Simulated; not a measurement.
How long does PBE0 take for C3H8Cl2Ge?

C3H8Cl2Ge (SMILES C[CH2][Ge]([CH3])([Cl])[Cl]) has 14 atoms, and is taken here as neutral and with spin multiplicity 3, which need not be its ground state. A run at the PBE0/def2-SVPD level (216 basis functions) needed 77 s, on 2 threads of an Intel Xeon Platinum 8259CL (Cascade Lake).

Neighbour distances: Ge–Cl 2.20 Å, Ge–C 1.96 to 1.97 Å, C–C 1.53 Å, C–H 1.09 to 1.10 Å. Single point, run with an electronic-structure code. Settings: def2-SVPD (216 functions); unrestricted. PBE0 took 77 s on 2 threads of an Intel Xeon Platinum 8259CL (Cascade Lake). Result: energy −3115.10147 hartree.

Another geometry was used too. Neighbour distances: Ge–Cl 2.14 Å, Ge–C 2.00 to 2.02 Å, C–C 1.52 Å, C–H 1.08 to 1.09 Å. Single point, run with an electronic-structure code. Settings: def2-SVP (150 functions); unrestricted; no search from other starts. r²SCAN-D4 took 9.0 s on 2 threads of an Intel Xeon Platinum 8259CL (Cascade Lake). Result: energy −3115.64629 hartree.

The PBE0/def2-SVPD run was launched with:
    dft run input.yaml --threads 2 --pin off --max-ram 4350MiB --events-out events.jsonl --progress --plain --runs-dir runs

Times are wall-clock times, each measured once on a shared host, where other jobs can slow it. The program was a development build of December 2026, and later builds may differ in speed. Unless noted, its times include a search for a lower state from other starts. The results hold for the settings shown, and need not be converged.
